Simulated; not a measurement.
# How long does PBE0 take for Si17H24?

Si17H24 has 41 atoms, and is taken here with a charge of +1 and with spin multiplicity 2. A run at the PBE0-D4/def2-TZVP level (773 basis functions) finished in 27 s, on one NVIDIA H100 GPU and 2 threads of an AMD EPYC 7R13 (Zen 3). Every run below took under a minute.

Neighbour distances: Si–Si 2.35 to 2.36 Å, Si–H 1.51 Å. Single points, computed with an electronic-structure code. Settings: def2-TZVP (773 functions); unrestricted; no search from other starts; density fitting. Each one ran with one NVIDIA H100 GPU and 2 threads of an AMD EPYC 7R13 (Zen 3).

| Method | Energy (hartree) | Wall time | Notes |
| --- | --- | --- | --- |
| LDA | −4916.07459 | 24 s | started from an earlier run |
| PBE-D4 | −4933.40038 | 22 s | started from an earlier run |
| PBE0-D4 | −4933.87495 | 27 s |  |

No ratio to PBE-D4 is drawn for PBE0-D4, since the runs differ in settings. A busy host probably lengthened the runs of LDA, PBE-D4 and PBE0-D4.

The PBE0-D4 run was launched with `dft run in.yaml --threads 2 --pin off --events-out ev --progress --plain --max-ram 32768MiB --backend cuda --devices 0, --max-vram 18GiB`.

Times are wall-clock times, each measured once on a shared host, where other jobs can slow it. Other jobs may have used the GPU too. The times of the program are those of a development build of December 2026. Results belong to these settings; their convergence is not shown here.
